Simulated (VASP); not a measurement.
# Si7O12 at 2 levels of theory: results, times and hardware

The system is a supercell of composition Si7O12 with a charge of +3 per cell. A run at the r²SCAN level (19 atoms, 2×2×2 shifted k mesh) finished in 19 min in VASP, with 1 MPI rank on an Intel Xeon.

Cell: 19 atoms, edges of 9.902, 4.951 and 5.443 Å, angles of 90°, 90° and 120°, 12.16 Å³ per atom. Single points with forces, stress and populations, computed with VASP 6.6.1. Settings: spin-polarised.
- PBEsol (plane waves to 520 eV with PAW (O, Si); 3×3×3 mesh; also fields on a grid): 29 min with 1 MPI rank on an Intel Xeon Platinum 8488C (Sapphire Rapids); no gap, largest force 42.717 eV/Å, net moment 0.97 μB
- r²SCAN (plane waves to 580 eV with PAW (O, Si); 2×2×2 shifted mesh): 19 min with 1 MPI rank on an Intel Xeon; largest force 43.646 eV/Å, net moment 1.00 μB

No ratio is drawn from the two times, since the runs differ in hardware and settings. The forces show that the atoms are well away from equilibrium. The time of r²SCAN includes a first step with PBE, which took 6.6 min.

Each step of the r²SCAN run was launched with `mpirun -np 1 vasp_std > vasp.out`.

Each time is the wall time of a single run on a host shared with other jobs, which makes it rough. The 2×2×2 and 3×3×3 meshes are coarse, and a denser one would cost more. Results belong to these settings; their convergence is not shown here.
